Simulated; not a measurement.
# The cost of calculations on Y4Sc2O9

The system is a crystal of composition Y4Sc2O9. A run at the HSE06 level (15 atoms, 4×4×2 k mesh) finished in 2.2 min, on one NVIDIA H100 GPU and 2 threads of an AMD EPYC 7R13 (Zen 3). Every run below took under five minutes.

Cell: 15 atoms, space group C2/m, edges of 7.085, 7.085 and 8.354 Å, angles of 99.1°, 99.1° and 27.8°, 12.85 Å³ per atom. Single points with forces, stress and bands on a path, computed with an electronic-structure code. Settings: no spin polarisation. Hardware for each run: one NVIDIA H100 GPU and 2 threads of an AMD EPYC 7R13 (Zen 3).
- PBE (plane waves to 420 eV with PAW; 8×8×4 mesh): 29 s; gap 3.86 eV, pressure 2.7 GPa, largest force 0.027 eV/Å
- r²SCAN (plane waves to 500 eV with PAW; 8×8×4 mesh; also fields on a grid): 71 s; gap 4.37 eV, pressure 0.0 GPa, largest force 0.002 eV/Å
- HSE06 (plane waves to 420 eV with PAW; 4×4×2 mesh; also fields on a grid): 2.2 min; gap 5.44 eV, pressure −1.1 GPa, largest force 0.065 eV/Å
- PBE0 (plane waves to 420 eV with PAW; 4×4×2 mesh): 2.2 min; gap 6.20 eV, pressure −1.1 GPa, largest force 0.059 eV/Å

No ratio to PBE is drawn for r²SCAN, HSE06 or PBE0, since the runs differ in settings.

Starting cell: 15 atoms, space group C2/m, edges of 7.157, 7.157 and 8.390 Å, angles of 99.5°, 99.5° and 27.6°, 13.09 Å³ per atom. Relaxation of cell and atoms, computed with an electronic-structure code. Further output: fields on a grid. Settings: plane waves to 500 eV with PAW; an 8×8×4 k mesh; no spin polarisation. r²SCAN took 4.4 min on one NVIDIA H100 GPU and 2 threads of an AMD EPYC 7R13 (Zen 3). Result: relaxed volume 12.85 Å³/atom, gap 4.37 eV.

Times are wall-clock times, each measured once on a host shared with other jobs, which makes it rough. Other jobs may have used the GPU too. The times of the program are those of a development build of December 2026. Gaps are read on the k mesh, which can miss the band edges. Results belong to these settings; their convergence is not shown here.
